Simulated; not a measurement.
# The cost of calculations on B4O5

B4O5 has 9 atoms, and is taken here with a charge of +1 and with spin multiplicity 2. A run at the CCSD(T)/def2-SVP level (126 basis functions) finished in 1.7 min, on 4 threads of an Arm Neoverse V1, building on an earlier run. Every run below took under five minutes.

Neighbour distances: B–O 1.22 to 1.40 Å, B–B 1.58 Å. Single points, run with an electronic-structure code. Settings: unrestricted; no search from other starts. Hardware for each run: 4 threads of an Arm Neoverse V1.

| Method | Basis | Energy (hartree) | Correlation energy (hartree) | Wall time | Notes |
| --- | --- | --- | --- | --- | --- |
| PBE-D4 | def2-TZVP (279 functions) | −475.10100 | – | 5.5 s | started from an earlier run |
| HSE06-D4 | def2-TZVP (279 functions) | −475.05418 | – | 11 s | started from an earlier run |
| PBE0-D4 | def2-TZVP (279 functions) | −475.07501 | – | 12 s |  |
| CCSD(T) | def2-SVP (126 functions) | −473.84342 | −1.24649 | 1.7 min | 9 frozen orbitals; started from an earlier run |

No ratio to PBE-D4/def2-TZVP is drawn for HSE06-D4/def2-TZVP, PBE0-D4/def2-TZVP or CCSD(T)/def2-SVP, because of different settings or a start from an earlier run.

The CCSD(T)/def2-SVP run was launched with `dft run in.yaml --threads 4 --pin off --events-out ev --progress --plain --max-ram 4787MiB`.

Times are wall-clock times, each measured once on a shared host, where other jobs can slow it. The times of the program are those of a development build of December 2026. Results belong to these settings; their convergence is not shown here.
